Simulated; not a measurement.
# The cost of calculations on C4H9AlGe

C4H9AlGe (SMILES C#C[CH2][Al]([CH3])[GeH3]) has 15 atoms, and is taken here as neutral and with spin multiplicity 1. A run at the CCSD(T)/def2-SVP level (151 basis functions) took 92 s, on 2 threads of an AMD EPYC 7R43 (Zen 3). Every run below took under five minutes.

Neighbour distances include: Al–Ge 2.50 Å, Al–C 1.96 to 2.00 Å, C–C 1.21 to 1.45 Å, Ge–H 1.55 Å. Single points, run with an electronic-structure code. Each one ran with 2 threads of an AMD EPYC 7R43 (Zen 3).
- MP2 (def2-TZVPP, 340 functions; 18 frozen orbitals): 30 s; energy −2474.99678 hartree, correlation energy −0.99228 hartree
- CCSD(T) (def2-SVP, 151 functions; 18 frozen orbitals): 92 s; energy −2474.40596 hartree, correlation energy −0.92254 hartree

No ratio is drawn from the two times, since the runs differ in settings.

Another geometry was used too. Neighbour distances include: Al–Ge 2.45 Å, Al–C 1.98 to 2.01 Å, C–C 1.20 to 1.45 Å, Ge–H 1.51 to 1.52 Å. Single point, run with an electronic-structure code. Settings: def2-SVP (151 functions); no search from other starts. r²SCAN-D4 took 1.9 s on 2 threads of an Intel Xeon 6975P-C (Granite Rapids). Result: energy −2476.61912 hartree, HOMO–LUMO gap 3.78 eV.

The CCSD(T)/def2-SVP run was launched with `dft run input.yaml --threads 2 --pin off --max-ram 5220MiB --events-out events.jsonl --progress --plain --runs-dir runs`.

Each time is the wall time of a single run on a shared host, where other jobs can slow it. The program was a development build of December 2026, and later builds may differ in speed. Unless noted, its times include a search for a lower state from other starts. The results hold for the settings shown, and need not be converged.
